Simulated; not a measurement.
How long does CCSD(T) take for SnSe4?

SnSe4 has 5 atoms, and is taken here as neutral and with spin multiplicity 1. A run at the CCSD(T)/def2-SVP level (154 basis functions) took 63 s, on 4 threads of an Arm Neoverse V2, building on an earlier run.

Neighbour distances: Sn–Se 2.81 to 3.02 Å, Se–Se 2.39 Å. Single points, computed with an electronic-structure code. Settings: no search from other starts. Hardware for each run: 4 threads of an Arm Neoverse V2.

Method     Basis                      Energy (hartree)  Correlation energy (hartree)  HOMO–LUMO gap (eV)  Dipole (D)  Wall time  Notes
PBE-D4     def2-TZVP (242 functions)  −9819.23471       –                             1.66                1.74        5.5 s      core potential; started from an earlier run; also forces
r²SCAN-D4  def2-TZVP (242 functions)  −9820.68389       –                             1.99                –           11 s       core potential; started from an earlier run
HF         STO-3G (99 functions)      −15457.63061      –                             9.93                –           1.4 s
LC-ωPBE    def2-TZVP (242 functions)  −9819.30958       –                             7.97                –           7.0 s      core potential; started from an earlier run
PBE0-D4    def2-TZVP (242 functions)  −9819.52697       –                             3.51                –           15 s       core potential; started from an earlier run
ωB97X-V    def2-TZVP (242 functions)  −9819.71360       –                             7.62                –           23 s       core potential; started from an earlier run
PBE-QIDH   def2-TZVP (242 functions)  −9818.03813       –                             –                   –           17 s       40 frozen orbitals; core potential; started from an earlier run
MP2        def2-TZVP (242 functions)  −9814.20160       −1.38240                      –                   –           12 s       40 frozen orbitals; core potential; started from an earlier run
CCSD(T)    def2-SVP (154 functions)   −9812.67634       −1.06455                      –                   –           63 s       40 frozen orbitals; core potential; started from an earlier run

No ratio to PBE-D4/def2-TZVP is drawn for the higher levels, since the runs differ in settings.

The CCSD(T)/def2-SVP run was launched with:
    dft run in.yaml --threads 4 --pin off --events-out ev --progress --plain --max-ram 4787MiB

Each time is the wall time of a single run on a host shared with other jobs, which makes it rough. The times of the program are those of a development build of December 2026. The results hold for the settings shown, and need not be converged.
